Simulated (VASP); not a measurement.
# The cost of calculations on Sr2AlH6

The system is a crystal of composition Sr2AlH6. A run at the PBE0 level (9 atoms, 2×2×2 k mesh) needed 51 s in VASP, with 1 MPI rank on an AMD EPYC 7R13 (Zen 3). Every run below took under five minutes.

Starting cell: 9 atoms, space group Fm-3m, edges of 5.473 Å, angles of 60°, 12.88 Å³ per atom. Relaxation of cell and atoms, run with VASP 6.6.1. Settings: plane waves to 500 eV with PAW (Al, H, Sr_sv); an 8×8×8 k mesh; no spin polarisation. PBE took 3.3 min with 1 MPI rank on an AMD EPYC 7R13 (Zen 3). Result: relaxed volume 12.59 Å³/atom, no gap.

The cell is the same as at the start above. Single point with forces and stress, computed with VASP 6.6.1. Settings: plane waves to 400 eV with PAW (Al, H, Sr_sv); a 2×2×2 k mesh; no spin polarisation. PBE0 (PRECFOCK = Fast) took 51 s with 1 MPI rank on an AMD EPYC 7R13 (Zen 3). Result: no gap, pressure −0.5 GPa, largest force 0.363 eV/Å.

The time of PBE0 includes a first step with PBE, which took 9.6 s. A busy host probably lengthened the run of PBE0.

Each step of the PBE0 run was launched with `mpirun -np 1 vasp_std > vasp.out`.

Each time is the wall time of a single run on a shared host, where other jobs can slow it. The 2×2×2 mesh is coarse, and a denser one would cost more. The results hold for the settings shown, and need not be converged.
